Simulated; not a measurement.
# The cost of calculations on SrIr2

The system is a crystal of composition SrIr2. A relaxation of cell and atoms at the r²SCAN level (3 atoms, 6×6×4 k mesh) took 25 s, on 1 thread of a virtual AMD Turin (Zen 5). Every run below took under a minute.

Starting cell: 3 atoms, space group P6/mmm, edges of 3.972, 3.972 and 4.289 Å, angles of 90°, 90° and 120°, 19.53 Å³ per atom. Relaxations of cell and atoms, computed with an electronic-structure code. Settings: a 6×6×4 k mesh; no spin polarisation.

| Method | Basis | Relaxed volume (Å³/atom) | Gap (eV) | Wall time | Hardware |
| --- | --- | --- | --- | --- | --- |
| PBE | PAW, 420 eV | 24.16 | none | 23 s | 1 thread, Intel Xeon Platinum 8259CL (Cascade Lake) |
| r²SCAN | PAW, 500 eV | 23.69 | none | 25 s | 1 thread, virtual AMD Turin (Zen 5) |

No ratio is drawn from the two times, since the runs differ in hardware and settings.

The r²SCAN run was launched with `dft run input.yaml --threads 1 --pin off --max-ram 3072MiB --backend cpu --events-out ev --progress --plain --runs-dir out`.

Times are wall-clock times, each measured once on a host shared with other jobs, which makes it rough. The times of the program are those of a development build of December 2026. The results hold for the settings shown, and need not be converged.
